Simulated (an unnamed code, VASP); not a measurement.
# Zn10H2O10 at 3 levels of theory: results, times and hardware

The system is a slab of composition Zn10H2O10. A run at the HSE06 level (22 atoms, 4×3×1 k mesh) needed 3.0 min in the unnamed code, on 4 threads of an Arm Neoverse V2.

Cell: 22 atoms, edges of 3.250, 5.210 and 28.697 Å, angles of 90°. Single points, run with the unnamed code. Settings: no spin polarisation. Each one ran with 4 threads of an Arm Neoverse V2.

| Method | Basis | k mesh | Gap (eV) | Wall time |
| --- | --- | --- | --- | --- |
| r²SCAN | PAW, 500 eV | 8×5×1 | 1.04 | 65 s |
| HSE06 | PAW, 420 eV | 4×3×1 | 2.14 | 3.0 min |

No cost ratio is given, since the runs differ in settings.

The cell is the same as above. Single points with forces and stress, computed with VASP 6.6.1. Settings: an 8×5×1 k mesh; no spin polarisation.

| Method | Basis | Gap (eV) | Largest force (eV/Å) |
| --- | --- | --- | --- |
| PBE | PAW (H, O, Zn), 520 eV | 0.66 | 1.573 |
| r²SCAN | PAW (H, O, Zn), 580 eV | 1.02 | 1.912 |

The forces show that the atoms are well away from equilibrium.

The HSE06 run was launched with `dft run input.yaml --threads 4 --pin off --max-ram 11776MiB --backend cpu --events-out ev --progress --plain --runs-dir out`.

Each time is the wall time of a single run on a shared host, where other jobs can slow it. The times of the unnamed code are those of a development build of December 2026. Gaps lie between the cell's highest filled and lowest empty level on the k mesh. Results belong to these settings; their convergence is not shown here.
